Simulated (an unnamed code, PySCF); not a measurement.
# How long does CCSD(T) take for Si4H9OF?

Si4H9OF (SMILES F[SiH2][SiH2][SiH2]O[SiH3]) has 15 atoms, and is taken here as neutral and with spin multiplicity 1. A run at the CCSD(T)/def2-SVP level (145 basis functions) needed 20 s in the unnamed code, on 4 threads of an Arm Neoverse V1.

Neighbour distances: Si–Si 2.35 to 2.36 Å, Si–F 1.65 Å, Si–O 1.68 to 1.69 Å, Si–H 1.50 to 1.51 Å. Single points, run with the unnamed code. Each one ran with 4 threads of an Arm Neoverse V1.

| Method | Basis | Energy (hartree) | Correlation energy (hartree) | Wall time | Notes |
| --- | --- | --- | --- | --- | --- |
| MP2 | def2-TZVPP (356 functions) | −1336.52019 | −0.98083 | 9.6 s | 22 frozen orbitals |
| CCSD(T) | def2-SVP (145 functions) | −1335.75484 | −0.86229 | 20 s | 22 frozen orbitals |

No cost ratio is given, since the runs differ in settings.

Another geometry was used too. Neighbour distances: Si–Si 2.31 to 2.32 Å, Si–F 1.62 Å, Si–O 1.61 to 1.62 Å, Si–H 1.46 to 1.48 Å. NMR calculation with field gradients, run with PySCF 2.14.0 (with in-house routines). Settings: pcSseg-1 (175 functions); density fitting; PBE0. Result: mean H shielding 26.69 ppm, HOMO–LUMO gap 6.99 eV.

Another geometry was used too. Neighbour distances: Si–Si 2.31 to 2.32 Å, Si–F 1.62 Å, Si–O 1.62 to 1.63 Å, Si–H 1.46 to 1.48 Å. Single point, run with the unnamed code. Settings: def2-SVP (145 functions); no search from other starts. r²SCAN-D4 took 2.2 s on 4 threads of an Arm Neoverse V1. Result: energy −1337.86054 hartree.

The CCSD(T)/def2-SVP run was launched with `dft run input.yaml --threads 4 --pin off --max-ram 7830MiB --events-out events.jsonl --progress --plain --runs-dir runs`.

Each time is the wall time of a single run on a shared host, where other jobs can slow it. The times of the unnamed code are those of a development build of December 2026. Unless noted, its times include a search for a lower state from other starts. The results hold for the settings shown, and need not be converged.
